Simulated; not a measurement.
# PdI2 at 2 levels of theory: results, times and hardware

PdI2 has 3 atoms, and is taken here with a charge of −1 and with spin multiplicity 2. A run at the PBE0-D4/def2-TZVPD level (158 basis functions) took 34 s, on 4 threads of an Arm Neoverse N1, building on an earlier run. Every run below took under a minute.

Neighbour distances: Pd–I 2.49 Å. Single points, computed with an electronic-structure code. Settings: def2-TZVPD (158 functions); unrestricted; no search from other starts; core potential; started from an earlier run. Each one ran with 4 threads of an Arm Neoverse N1.

| Method | Energy (hartree) | Wall time |
| --- | --- | --- |
| PBE-D4 | −723.51701 | 28 s |
| PBE0-D4 | −723.53573 | 34 s |

No cost ratio is given, because of a start from an earlier run.

The PBE0-D4 run was launched with `dft run in.yaml --threads 4 --pin off --events-out ev --progress --plain --max-ram 3916MiB`.

Times are wall-clock times, each measured once on a shared host, where other jobs can slow it. The times of the program are those of a development build of December 2026. The results hold for the settings shown, and need not be converged.
